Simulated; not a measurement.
# What PBE and PBE0 cost for CuPH3Br

CuPH3Br has 6 atoms, and is taken here with a charge of +1 and with spin multiplicity 2. A run at the PBE0-D4/def2-TZVP level (148 basis functions) finished in 22 s, on 4 threads of an Arm Neoverse V2, building on an earlier run.

Neighbour distances: Cu–Br 2.22 Å, Cu–P 2.17 Å, P–H 1.41 Å. Single points, run with an electronic-structure code. Settings: def2-TZVP (148 functions); unrestricted; no search from other starts; started from an earlier run. Each one ran with 4 threads of an Arm Neoverse V2.

| Method | Energy (hartree) | Wall time |
| --- | --- | --- |
| PBE-D4 | −4556.81548 | 18 s |
| r²SCAN-D4 | −4557.54974 | 40 s |
| PBE0-D4 | −4556.92645 | 22 s |

No ratio to PBE-D4 is drawn for r²SCAN-D4 or PBE0-D4, because of a start from an earlier run.

The PBE0-D4 run was launched with `dft run in.yaml --threads 4 --pin off --events-out ev --progress --plain --max-ram 3916MiB`.

Times are wall-clock times, each measured once on a host shared with other jobs, which makes it rough. The program was a development build of December 2026, and later builds may differ in speed. The results hold for the settings shown, and need not be converged.
